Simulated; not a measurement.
# How long does HSE06 take for Rb2Te?

The system is a crystal of composition Rb2Te. A run at the HSE06 level (3 atoms, 4×4×4 k mesh) took 96 s, on 2 threads of an AMD EPYC 7R43 (Zen 3).

Cell: 3 atoms, space group P-3m1, edges of 5.715, 5.715 and 6.102 Å, angles of 90°, 90° and 120°, 57.52 Å³ per atom. Single points with forces, stress, populations and fields on a grid, computed with an electronic-structure code. Settings: no spin polarisation. Hardware for each run: 2 threads of an AMD EPYC 7R43 (Zen 3).

| Method | Basis | k mesh | Gap (eV) | Pressure (GPa) | Largest force (eV/Å) | Wall time | Notes |
| --- | --- | --- | --- | --- | --- | --- | --- |
| PBE | PAW, 420 eV | 8×8×6 | 1.19 | 0.0 | 0.000 | 37 s | also bands on a path, DOS and Bader charges |
| r²SCAN | PAW, 500 eV | 8×8×6 | 1.62 | −0.1 | 0.012 | 13 s |  |
| HSE06 | PAW, 420 eV | 4×4×4 | 1.88 | −0.1 | 0.033 | 96 s |  |

No ratio to PBE is drawn for r²SCAN or HSE06, since the runs differ in settings.

The HSE06 run was launched with `dft run input.yaml --threads 2 --pin off --max-ram 2662MiB --backend cpu --events-out ev --progress --plain --runs-dir out`.

Times are wall-clock times, each measured once on a shared host, where other jobs can slow it. The program was a development build of December 2026, and later builds may differ in speed. Gaps are read on the k mesh, which can miss the band edges. The results hold for the settings shown, and need not be converged.
